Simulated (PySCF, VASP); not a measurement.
# BHSeCl2: results and run times by method

The system is BHSeCl2 in a periodic box. A run at the G₀W₀@PBE0 level (5 atoms, 1×1×1 k mesh) needed 17 s in PySCF, on 2 threads of an Arm Neoverse V1, building on an earlier run.

Cell: 5 atoms, edges of 12.000, 13.000 and 13.000 Å, angles of 90°. Single points, computed with PySCF 2.14.0. Settings: Gaussian basis def2-svp (all-electron); a 1×1×1 k mesh; no spin polarisation; integrals read from an earlier run. Each run used 2 threads of an Arm Neoverse V1.

| Method | Gap (eV) | Correlation energy (eV/atom) | Wall time | Notes |
| --- | --- | --- | --- | --- |
| RPA@PBE | – | −4.858 | 27 s | 20 frozen bands; time includes a second solve with a finite-size correction |
| G₀W₀@PBE0 | 9.99 | – | 17 s | 20 frozen bands |

No ratio is drawn from the two times, because of a start from an earlier run. The 9.99 eV of G₀W₀@PBE0 is a quasiparticle gap; its starting point has 6.57 eV.

The cell is the same as above. Single points with forces and stress, run with VASP 6.6.1. Settings: plane waves to 520 eV with PAW (B, Cl, H, Se); a 1×1×1 k mesh; no spin polarisation. Each run used 1 MPI rank on an Intel Xeon Platinum 8259CL (Cascade Lake).

| Method | Gap (eV) | Largest force (eV/Å) | Notes |
| --- | --- | --- | --- |
| PBE | 4.32 | 0.420 |  |
| SCAN-D4 | 4.82 | 0.092 | also fields on a grid |

From PBE to SCAN-D4 the gap goes from 4.32 to 4.82 eV.

The G₀W₀@PBE0 run was launched with `OMP_NUM_THREADS=2 python -u run.py > log`.

Times are wall-clock times, each measured once on a shared host, where other jobs can slow it. Gaps lie between the cell's highest filled and lowest empty level on the k mesh. The results hold for the settings shown, and need not be converged.
